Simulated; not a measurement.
# The cost of calculations on C8H10O

C8H10O (SMILES Cc1ccc(C)c(O)c1) has 19 atoms, and is taken here as neutral and with spin multiplicity 1. A run at the CCSD(T)/cc-pVDZ level (167 basis functions) took 92 s, on 4 threads of an Arm Neoverse V1. Every run below took under five minutes.

Neighbour distances: C–O 1.37 Å, C–C 1.39 to 1.50 Å, O–H 0.96 Å, C–H 1.08 to 1.09 Å. Single points, run with an electronic-structure code. Each one ran with 4 threads of an Arm Neoverse V1.

| Method | Basis | Energy (hartree) | Dipole (D) | Wall time | Notes |
| --- | --- | --- | --- | --- | --- |
| PBE-D4 | def2-TZVPP | −385.77771 | 1.29 | 7.4 s | also forces |
| r²SCAN-D4 | def2-TZVPP | −386.03713 | 1.31 | 13 s | also forces |
| B3LYP-D4 | def2-TZVPP | −386.29139 | 1.31 | 16 s | also forces |
| PBE0-D4 | def2-TZVPP | −385.81221 | 1.31 | 16 s | also forces |
| ωB97M-V | def2-TZVPP | −386.09077 | 1.32 | 34 s | also forces |
| B2PLYP | def2-TZVPP | −385.92089 | – | 22 s |  |
| MP2 | cc-pVTZ-DK (401 functions) | −385.47772 | – | 17 s | scalar-relativistic |
| CCSD(T) | cc-pVDZ (167 functions) | −385.03661 | – | 92 s |  |

On like hardware and at like settings, r²SCAN-D4/def2-TZVPP took about 1.8 times as long as PBE-D4/def2-TZVPP, and ωB97M-V/def2-TZVPP about 4.6 times. No ratio to PBE-D4/def2-TZVPP is drawn for B2PLYP/def2-TZVPP, MP2/cc-pVTZ-DK or CCSD(T)/cc-pVDZ, since the runs differ in settings.

The CCSD(T)/cc-pVDZ run was launched with `dft run input.yaml --threads 4 --pin off --max-ram 11264MiB --backend cpu --events-out ev --progress --plain --runs-dir out`.

Times are wall-clock times, each measured once on a host shared with other jobs, which makes it rough. The program was a development build of December 2026, and later builds may differ in speed. Unless noted, its times include a search for a lower state from other starts. The results hold for the settings shown, and need not be converged.
